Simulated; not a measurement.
Timings for Ni8Al9: PBE, r²SCAN and more

The system is a slab of composition Ni8Al9. A run at the r²SCAN level (17 atoms, 12×6×1 k mesh) finished in 53 s, on 4 threads of an Intel Xeon 6975P-C (Granite Rapids). Every run below took under a minute.

Cell: 17 atoms, edges of 2.862, 6.400 and 25.240 Å, angles of 90°. Single points with forces, stress and fields on a grid, run with an electronic-structure code. Settings: a 12×6×1 k mesh; no spin polarisation. Each run used 4 threads of an Intel Xeon 6975P-C (Granite Rapids).

Method  Basis        Gap (eV)  Largest force (eV/Å)  Wall time
PBE     PAW, 420 eV  none      0.663                 30 s
PBEsol  PAW, 420 eV  none      0.689                 31 s
r²SCAN  PAW, 500 eV  none      0.744                 53 s

No ratio to PBE is drawn for r²SCAN, since the runs differ in settings. The forces show that the atoms are well away from equilibrium.

The r²SCAN run was launched with:
    dft run input.yaml --threads 4 --pin off --max-ram 10240MiB --backend cpu --events-out ev --progress --plain --runs-dir out

Each time is the wall time of a single run on a shared host, where other jobs can slow it. The program was a development build of December 2026, and later builds may differ in speed. The results hold for the settings shown, and need not be converged.
